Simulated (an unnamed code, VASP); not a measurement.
# What PBE and HSE06 cost for ZnAl30O48

The system is a supercell of composition ZnAl30O48 with a charge of −4 per cell. A run at the HSE06 level (79 atoms, 1×1×1 k mesh) took 54 s in the unnamed code, on 8 threads of an Intel Xeon Platinum 8259CL (Cascade Lake).

Cell: 79 atoms, edges of 10.361 Å, angles of 55.3°, 8.87 Å³ per atom. Single points with forces, computed with the unnamed code. Settings: no spin polarisation. Each one ran with 8 threads of an Intel Xeon Platinum 8259CL (Cascade Lake).
- PBE (plane waves to 420 eV with PAW (an earlier set); 1×1×1 shifted mesh): 7.5 s; gap 5.00 eV, largest force 0.024 eV/Å
- r²SCAN (plane waves to 500 eV with PAW (an earlier set); 1×1×1 mesh): 9.3 s; gap 5.51 eV, largest force 0.270 eV/Å
- HSE06 (plane waves to 420 eV with PAW (an earlier set); 1×1×1 mesh): 54 s; gap 6.72 eV, largest force 0.361 eV/Å

No ratio to PBE is drawn for r²SCAN or HSE06, since the runs differ in settings.

Cell: 79 atoms, edges of 10.361 Å, angles of 55.3°, 8.87 Å³ per atom. Its atoms' positions may differ from those above. Single points with forces and stress, computed with VASP 6.6.1. Settings: a 1×1×1 k mesh; no spin polarisation.
- r²SCAN (plane waves to 580 eV with PAW (Al, O, Zn)): largest force 0.263 eV/Å
- HSE06 (plane waves to 520 eV with PAW (Al, O, Zn); PRECFOCK = Fast; also fields on a grid): largest force 0.322 eV/Å

The HSE06 (unnamed code) run was launched with `dft run input.yaml --threads 8 --pin off --max-ram 19783MiB --backend cpu --events-out ev --progress --plain --runs-dir out`.

Each time is the wall time of a single run on a host shared with other jobs, which makes it rough. The times of the unnamed code are those of a development build of December 2026. Gaps lie between the cell's highest filled and lowest empty level on the k mesh. The 1×1×1 mesh is coarse, and a denser one would cost more. Results belong to these settings; their convergence is not shown here.
